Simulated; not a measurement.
# What LDA and CCSD(T) cost for C7H16O

C7H16O (SMILES CCCC(O)CCC) has 24 atoms, and is taken here as neutral and with spin multiplicity 1. A run at the CCSD(T)/def2-TZVPP level (472 basis functions) finished in 46 s, on one NVIDIA H100 GPU and 4 threads of an AMD EPYC 7R13 (Zen 3). Every run below took under a minute.

Neighbour distances: C–O 1.42 Å, C–C 1.52 Å, O–H 0.96 Å, C–H 1.09 to 1.10 Å. Single points, run with an electronic-structure code. Each one ran with one NVIDIA H100 GPU and 4 threads of an AMD EPYC 7R13 (Zen 3).

| Method | Basis | Energy (hartree) | Correlation energy (hartree) | HOMO–LUMO gap (eV) | Dipole (D) | Wall time | Notes |
| --- | --- | --- | --- | --- | --- | --- | --- |
| LDA | def2-TZVPP (472 functions) | −348.57526 | – | 6.17 | – | 6.0 s |  |
| BLYP-D4 | def2-TZVPP (472 functions) | −351.59227 | – | 6.13 | – | 4.3 s |  |
| B97M-V | def2-TZVPP (472 functions) | −351.73209 | – | 6.88 | – | 7.5 s |  |
| r²SCAN-D4 | def2-TZVPP (472 functions) | −351.53522 | – | 7.19 | 1.52 | 8.5 s | also forces |
| HSE06-D4 | def2-TZVPP (472 functions) | −351.31378 | – | 7.86 | – | 5.5 s |  |
| LC-ωPBE | def2-TZVPP (472 functions) | −351.53962 | – | 13.51 | – | 5.5 s |  |
| PBE0-D4 | def2-TZVPP (472 functions) | −351.33630 | – | 8.64 | – | 6.0 s |  |
| PBE-QIDH | def2-TZVPP (472 functions) | −351.27906 | – | – | – | 9.5 s | 8 frozen orbitals |
| MP2 | def2-QZVPP (936 functions) | −350.97873 | −1.56966 | – | – | 9.5 s | 8 frozen orbitals |
| RPA@PBE | def2-TZVPP (472 functions) | −351.76006 | −2.44452 | – | – | 7.5 s | 8 frozen orbitals |
| CCSD(T) | def2-TZVPP (472 functions) | −351.00608 | −1.61346 | – | – | 46 s | 8 frozen orbitals |

No ratio to LDA/def2-TZVPP is drawn for the higher levels, because of different settings or a GPU on a shared host.

The CCSD(T)/def2-TZVPP run was launched with `dft run in.yaml --threads 4 --pin off --events-out ev --progress --plain --max-ram 66560MiB --backend cuda --devices 0, --max-vram 37GiB`.

Each time is the wall time of a single run on a host shared with other jobs, which makes it rough. Other jobs may have used the GPU too. The program was a development build of December 2026, and later builds may differ in speed. Unless noted, its times include a search for a lower state from other starts. The results hold for the settings shown, and need not be converged.
